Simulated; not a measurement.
# The cost of calculations on CH4LiNaSi

CH4LiNaSi has 8 atoms, and is taken here as neutral and with spin multiplicity 1. A run at the r²SCAN-D4/def2-SVP level (76 basis functions) needed 2.6 s, on 1 thread of an Arm Neoverse V2.

Neighbour distances include: Na–Si 3.08 Å, Si–C 1.76 Å, Li–Si 2.63 Å, Na–Li 2.88 Å. Single points, computed with an electronic-structure code. Hardware for each run: 1 thread of an Arm Neoverse V2.
- r²SCAN-D4 (def2-SVP, 76 functions; no search from other starts): 2.6 s; energy −499.39284 hartree
- HF (STO-3G, 32 functions): 0.14 s; energy −492.36147 hartree

No ratio is drawn from the two times, since the runs differ in settings.

The r²SCAN-D4/def2-SVP run was launched with `dft run input.yaml --threads 1 --pin off --max-ram 2610MiB --events-out events.jsonl --progress --plain --runs-dir runs`.

Times are wall-clock times, each measured once on a host shared with other jobs, which makes it rough. The times of the program are those of a development build of December 2026. Unless noted, its times include a search for a lower state from other starts. Results belong to these settings; their convergence is not shown here.
